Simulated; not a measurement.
# CH3BO2: results and run times by method

CH3BO2 (SMILES O=CBO) has 7 atoms, and is taken here as neutral and with spin multiplicity 1. A geometry optimisation at the r²SCAN/def2-SVP level (71 basis functions) took 27 s, on 1 thread of an Intel Xeon at 2.7 GHz. Every run below took under a minute.

Neighbour distances at the start include: C–O 1.26 Å, B–O 1.47 Å, B–C 1.56 Å, O–H 1.03 Å. Geometry optimisations, computed with an electronic-structure code. Settings: def2-SVP (71 functions).
- LDA: 15 s on 1 thread of an Arm Neoverse V2; energy −213.33340 hartree, dipole 3.58 D
- r²SCAN: 27 s on 1 thread of an Intel Xeon at 2.7 GHz; energy −214.94146 hartree, dipole 3.56 D

No ratio is drawn from the two times, since the runs differ in hardware.

The r²SCAN run was launched with `dft run input.yaml --threads 1 --pin off --max-ram 2048MiB --backend cpu --events-out ev --progress --plain --runs-dir out`.

Times are wall-clock times, each measured once on a host shared with other jobs, which makes it rough. The times of the program are those of a development build of December 2026. Unless noted, its times include a search for a lower state from other starts. The results hold for the settings shown, and need not be converged.
